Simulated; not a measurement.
# Timings for C4H4Ca: HF and r²SCAN

C4H4Ca has 9 atoms, and is taken here as neutral and with spin multiplicity 1. A run at the r²SCAN-D4/def2-SVP level (100 basis functions) needed 3.6 s, on 2 threads of an Intel Xeon at 2.5 GHz (Skylake/Cascade Lake). Every run below took under ten seconds.

Neighbour distances: Ca–C 2.23 to 3.08 Å, C–C 1.33 to 1.48 Å, Ca–H 1.73 Å, C–H 1.07 to 1.10 Å. Single points, computed with an electronic-structure code. Hardware for each run: 2 threads of an Intel Xeon at 2.5 GHz (Skylake/Cascade Lake).

| Method | Basis | Energy (hartree) | HOMO–LUMO gap (eV) | Wall time | Notes |
| --- | --- | --- | --- | --- | --- |
| r²SCAN-D4 | def2-SVP (100 functions) | −831.93191 | 3.45 | 3.6 s | no search from other starts |
| HF | STO-3G (37 functions) | −821.63083 | – | 0.54 s |  |

No ratio is drawn from the two times, since the runs differ in settings.

The r²SCAN-D4/def2-SVP run was launched with `dft run input.yaml --threads 2 --pin off --max-ram 4350MiB --events-out events.jsonl --progress --plain --runs-dir runs`.

Times are wall-clock times, each measured once on a shared host, where other jobs can slow it. The program was a development build of December 2026, and later builds may differ in speed. Unless noted, its times include a search for a lower state from other starts. The results hold for the settings shown, and need not be converged.
